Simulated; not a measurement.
# How long does CCSD(T) take for Li2H?

Li2H has 3 atoms, and is taken here with a charge of −1 and with spin multiplicity 1. A run at the CCSD(T)/def2-TZVPD level (43 basis functions) took 0.30 s, on 4 threads of an Intel Xeon 6975P-C (Granite Rapids), building on an earlier run.

Neighbour distances: Li–Li 2.60 Å, Li–H 1.70 Å. Single points, run with an electronic-structure code. Settings: def2-TZVPD (43 functions). Each one ran with 4 threads of an Intel Xeon 6975P-C (Granite Rapids).
- PBE-D4 (no search from other starts; started from an earlier run): 0.15 s; energy −15.55929 hartree, HOMO–LUMO gap 0.15 eV
- r²SCAN-D4 (no search from other starts; started from an earlier run): 0.25 s; energy −15.58989 hartree, HOMO–LUMO gap 0.24 eV
- PBE0-D4: 0.25 s; energy −15.56604 hartree, HOMO–LUMO gap 0.84 eV
- CCSD(T) (no frozen orbitals; no search from other starts; started from an earlier run): 0.30 s; energy −15.57088 hartree, correlation energy −0.14419 hartree

No ratio to PBE-D4 is drawn for r²SCAN-D4, PBE0-D4 or CCSD(T), because of different settings or a start from an earlier run. The highest filled level lies above zero in at least one run, where the extra charge is then held only by the finite basis. The T1 diagnostic reaches 0.056, so coupled cluster is less dependable here than usual.

The CCSD(T) run was launched with `dft run in.yaml --threads 4 --pin off --events-out ev --progress --plain --max-ram 3916MiB`.

Each time is the wall time of a single run on a shared host, where other jobs can slow it. The program was a development build of December 2026, and later builds may differ in speed. Unless noted, its times include a search for a lower state from other starts. Results belong to these settings; their convergence is not shown here.
